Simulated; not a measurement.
# C2H4NaO at 2 levels of theory: results, times and hardware

C2H4NaO has 8 atoms, and is taken here with a charge of −1 and with spin multiplicity 1. A run at the CCSD(T)/def2-SVPD level (113 basis functions) took 15 s, on 2 threads of an Arm Neoverse V2.

Neighbour distances include: Na–O 2.13 Å, C–O 1.25 Å, C–C 1.55 Å, Na–H 2.00 Å. Single points, computed with an electronic-structure code. Hardware for each run: 2 threads of an Arm Neoverse V2.

| Method | Basis | Energy (hartree) | Correlation energy (hartree) | Wall time | Notes |
| --- | --- | --- | --- | --- | --- |
| MP2 | def2-TZVPPD (217 functions) | −315.54859 | −0.76623 | 4.5 s | 4 frozen orbitals |
| CCSD(T) | def2-SVPD (113 functions) | −315.11660 | −0.56400 | 15 s | 4 frozen orbitals |

No cost ratio is given, since the runs differ in settings.

The CCSD(T)/def2-SVPD run was launched with `dft run input.yaml --threads 2 --pin off --max-ram 4350MiB --events-out events.jsonl --progress --plain --runs-dir runs`.

Times are wall-clock times, each measured once on a shared host, where other jobs can slow it. The program was a development build of December 2026, and later builds may differ in speed. Unless noted, its times include a search for a lower state from other starts. The results hold for the settings shown, and need not be converged.
